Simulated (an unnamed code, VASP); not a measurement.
# The cost of calculations on LaSiI

The system is a periodic cell of composition LaSiI. A run at the r²SCAN level (24 atoms, 3×3×2 shifted k mesh) took 18 s in the unnamed code, on 8 threads of an Arm Neoverse V2.

Cell: 24 atoms, space group P-3m1, edges of 8.340, 8.340 and 11.938 Å, angles of 90°, 90° and 120°, 29.96 Å³ per atom. Single point with forces and stress, computed with VASP 6.6.1. Settings: plane waves to 500 eV with PAW (I, La, Si); a 3×3×2 shifted k mesh; no spin polarisation; PBEsol. Result: no gap, pressure −0.3 GPa, largest force 0.062 eV/Å.

Another cell: 24 atoms, space group P-3m1, edges of 8.473, 8.473 and 12.228 Å, angles of 90°, 90° and 120°, 31.68 Å³ per atom. Single point with forces, stress and fields on a grid, run with the unnamed code. Settings: plane waves to 500 eV with PAW; a 3×3×2 shifted k mesh; no spin polarisation. r²SCAN took 18 s on 8 threads of an Arm Neoverse V2. Result: no gap, pressure −0.3 GPa, largest force 0.084 eV/Å.

The r²SCAN run was launched with `dft run input.yaml --threads 8 --pin off --max-ram 14336MiB --backend cpu --events-out ev --progress --plain --runs-dir out`.

Times are wall-clock times, each measured once on a shared host, where other jobs can slow it. The unnamed code was a development build of December 2026, and later builds may differ in speed. Results belong to these settings; their convergence is not shown here.
